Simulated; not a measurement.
# NaTi8O13 at 2 levels of theory: results, times and hardware

The system is a periodic cell of composition NaTi8O13. A run at the r²SCAN level (22 atoms, 6×6×6 k mesh) needed 3.8 min, on 1 thread of an Arm Neoverse V2. Every run below took under five minutes.

Cell: 22 atoms, space group R-3, edges of 6.457 Å, angles of 73.5°, 10.96 Å³ per atom. Single points with forces, stress, populations and field gradients, computed with an electronic-structure code. Settings: no spin polarisation. Each one ran with 1 thread of an Arm Neoverse V2.
- PBE (plane waves to 420 eV with PAW; 5×5×5 mesh): 72 s; no gap, pressure 2.8 GPa, largest force 0.143 eV/Å
- r²SCAN (plane waves to 500 eV with PAW; 6×6×6 mesh): 3.8 min; no gap, pressure −1.4 GPa, largest force 0.084 eV/Å

No cost ratio is given, since the runs differ in settings.

The r²SCAN run was launched with `dft run input.yaml --threads 1 --pin off --max-ram 2560MiB --backend cpu --events-out ev --progress --plain --runs-dir out`.

Each time is the wall time of a single run on a host shared with other jobs, which makes it rough. The program was a development build of December 2026, and later builds may differ in speed. The results hold for the settings shown, and need not be converged.
